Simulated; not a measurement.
# How long does CCSD(T) take for BSiNH5?

BSiNH5 has 8 atoms, and is taken here as neutral and with spin multiplicity 2. A run at the CCSD(T)/def2-TZVPP level (174 basis functions) took 97 s, on 2 threads of an Arm Neoverse V1. Every run below took under five minutes.

Neighbour distances include: Si–N 1.69 Å, B–Si 1.90 Å, Si–H 1.48 Å, N–H 1.01 Å. Single points, computed with an electronic-structure code. Settings: def2-TZVPP (174 functions); unrestricted. Each one ran with 2 threads of an Arm Neoverse V1.

| Method | Energy (hartree) | Correlation energy (hartree) | Wall time | Notes |
| --- | --- | --- | --- | --- |
| PBE-D4 | −371.84740 | – | 2.8 s |  |
| r²SCAN-D4 | −372.03444 | – | 6.0 s |  |
| B3LYP-D4 | −372.14866 | – | 3.8 s |  |
| PBE0-D4 | −371.88673 | – | 4.0 s |  |
| ωB97M-V | −372.03863 | – | 13 s |  |
| CCSD(T) | −371.47678 | −0.48475 | 97 s | 7 frozen orbitals |

No ratio to PBE-D4 is drawn for the higher levels, because of different settings or searches for a lower state.

The CCSD(T) run was launched with `dft run in.yaml --threads 2 --pin off --events-out ev --progress --plain --max-ram 4352MiB`.

Each time is the wall time of a single run on a host shared with other jobs, which makes it rough. The times of the program are those of a development build of December 2026. Unless noted, its times include a search for a lower state from other starts. The results hold for the settings shown, and need not be converged.
